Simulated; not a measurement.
# How long does CCSD(T) take for GePNH5?

GePNH5 (SMILES [NH2][GeH2][PH]) has 8 atoms, and is taken here as neutral and with spin multiplicity 2. A run at the CCSD(T)/def2-SVP level (89 basis functions) finished in 8.4 s, on 2 threads of an Intel Xeon 6975P-C (Granite Rapids). Every run below took under ten seconds.

Neighbour distances include: Ge–P 2.35 Å, Ge–N 1.86 Å, Ge–H 1.54 to 1.55 Å, P–H 1.44 Å. Single points, computed with an electronic-structure code. Settings: unrestricted. Each one ran with 2 threads of an Intel Xeon 6975P-C (Granite Rapids).
- PBE0 (def2-TZVPD, 179 functions; also forces): 5.1 s; energy −2475.67040 hartree, dipole 0.96 D
- MP2 (def2-TZVPP, 191 functions; 15 frozen orbitals): 3.6 s; energy −2474.10173 hartree, correlation energy −0.60621 hartree
- CCSD(T) (def2-SVP, 89 functions; 15 frozen orbitals): 8.4 s; energy −2473.59753 hartree, correlation energy −0.55592 hartree

No ratio to PBE0/def2-TZVPD is drawn for MP2/def2-TZVPP or CCSD(T)/def2-SVP, since the runs differ in settings.

Another geometry was used too. Neighbour distances include: Ge–P 2.28 Å, Ge–N 1.83 Å, Ge–H 1.51 to 1.52 Å, P–H 1.39 Å. Single point, computed with an electronic-structure code. Settings: def2-SVP (89 functions); unrestricted; no search from other starts. r²SCAN-D4 took 1.4 s on 2 threads of an Intel Xeon 6975P-C (Granite Rapids). Result: energy −2475.61209 hartree.

The CCSD(T)/def2-SVP run was launched with `dft run input.yaml --threads 2 --pin off --max-ram 4350MiB --events-out events.jsonl --progress --plain --runs-dir runs`.

Times are wall-clock times, each measured once on a shared host, where other jobs can slow it. The program was a development build of December 2026, and later builds may differ in speed. Unless noted, its times include a search for a lower state from other starts. The results hold for the settings shown, and need not be converged.
